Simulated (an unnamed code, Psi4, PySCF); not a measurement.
BHSCl2: results and run times by method

BHSCl2 (SMILES SB(Cl)Cl) has 5 atoms, and is taken here as neutral and with spin multiplicity 1. A run at the CCSD(T)/def2-TZVPP level (171 basis functions) finished in 18 s in the unnamed code, on 4 threads of an Arm Neoverse V1.

Neighbour distances: B–Cl 1.75 Å, B–S 1.79 Å, S–H 1.34 Å. Single points, computed with the unnamed code. Hardware for each run: 4 threads of an Arm Neoverse V1.

Method     Basis                       Energy (hartree)  Correlation energy (hartree)  HOMO–LUMO gap (eV)  Dipole (D)  Wall time  Notes
LDA        def2-TZVPP (171 functions)  −1339.58619       –                             4.81                –           0.65 s
revPBE-D4  def2-TZVPP (171 functions)  −1343.97393       –                             4.95                –           1.1 s
B97M-V     def2-TZVPP (171 functions)  −1343.88093       –                             5.68                –           4.5 s
r²SCAN-D4  def2-TZVPP (171 functions)  −1344.10533       –                             5.47                1.21        2.9 s      also forces
HSE06-D4   def2-TZVPP (171 functions)  −1343.71150       –                             6.25                –           1.6 s
PBE0-D4    def2-TZVPP (171 functions)  −1343.73614       –                             7.03                –           1.6 s
ωB97X-V    def2-TZVPP (171 functions)  −1344.00255       –                             11.58               –           4.0 s
B2PLYP     def2-TZVPP (171 functions)  −1343.79493       –                             –                   –           2.5 s      16 frozen orbitals
MP2        def2-QZVPP (297 functions)  −1342.70626       −0.71260                      –                   –           6.0 s      16 frozen orbitals
RPA@PBE    def2-TZVPP (171 functions)  −1342.98740       −1.07897                      –                   –           2.2 s      16 frozen orbitals
CCSD(T)    def2-TZVPP (171 functions)  −1342.68864       −0.73216                      –                   –           18 s       16 frozen orbitals

At the same numerical settings on the same kind of machine, B2PLYP/def2-TZVPP took about 2.2 times as long as revPBE-D4/def2-TZVPP, RPA@PBE/def2-TZVPP about 2.0 times and CCSD(T)/def2-TZVPP about 16 times. No ratio to revPBE-D4/def2-TZVPP is drawn for r²SCAN-D4/def2-TZVPP or MP2/def2-QZVPP, since the runs differ in settings.

Neighbour distances: B–Cl 1.75 Å, B–S 1.79 Å, S–H 1.34 Å. Single points, computed with PySCF 2.14.0. Settings: def2-TZVPP (171 functions). Each one ran with 1 thread of an Intel Xeon Platinum 8259CL (Cascade Lake).

Method     Energy (hartree)  Correlation energy (hartree)  HOMO–LUMO gap (eV)  Dipole (D)  Notes
PBE-D4     −1343.62618       –                             4.91                1.17
r²SCAN-D4  −1344.10531       –                             5.47                1.21
B3LYP-D4   −1344.26336       –                             6.61                1.19
B2PLYP     −1343.79494       –                             –                   –           16 frozen orbitals
MP2        −1342.60802       −0.65153                      –                   –           16 frozen orbitals

No ratio to PBE-D4 is drawn for the higher levels, since the runs differ in settings.

Neighbour distances: B–Cl 1.75 Å, B–S 1.79 Å, S–H 1.34 Å. Single points, computed with Psi4 1.11. Settings: density fitting. Hardware for each run: 2 threads of an Intel Xeon Platinum 8259CL (Cascade Lake).

Method     Basis                       Energy (hartree)  Correlation energy (hartree)  HOMO–LUMO gap (eV)  Dipole (D)  Notes
PBE-D4     def2-TZVPP (171 functions)  −1343.62623       –                             4.91                1.17
r²SCAN-D4  def2-TZVPP (171 functions)  −1344.10525       –                             5.47                1.21
ωB97M-V    def2-TZVPP (171 functions)  −1344.13095       –                             11.30               1.17
MP2        def2-QZVPP (297 functions)  −1342.70581       −0.71229                      –                   –           16 frozen orbitals; density fitting for correlation
CCSD(T)    def2-TZVPP (171 functions)  −1342.68969       −0.73332                      –                   –           16 frozen orbitals; density fitting for correlation

No ratio to PBE-D4/def2-TZVPP is drawn for the higher levels, since the runs differ in settings.

The CCSD(T)/def2-TZVPP (unnamed code) run was launched with:
    dft run in.yaml --threads 4 --pin off --events-out ev --progress --plain --max-ram 10444MiB

Each time is the wall time of a single run on a host shared with other jobs, which makes it rough. The times of the unnamed code are those of a development build of December 2026. Unless noted, its times include a search for a lower state from other starts. The results hold for the settings shown, and need not be converged.
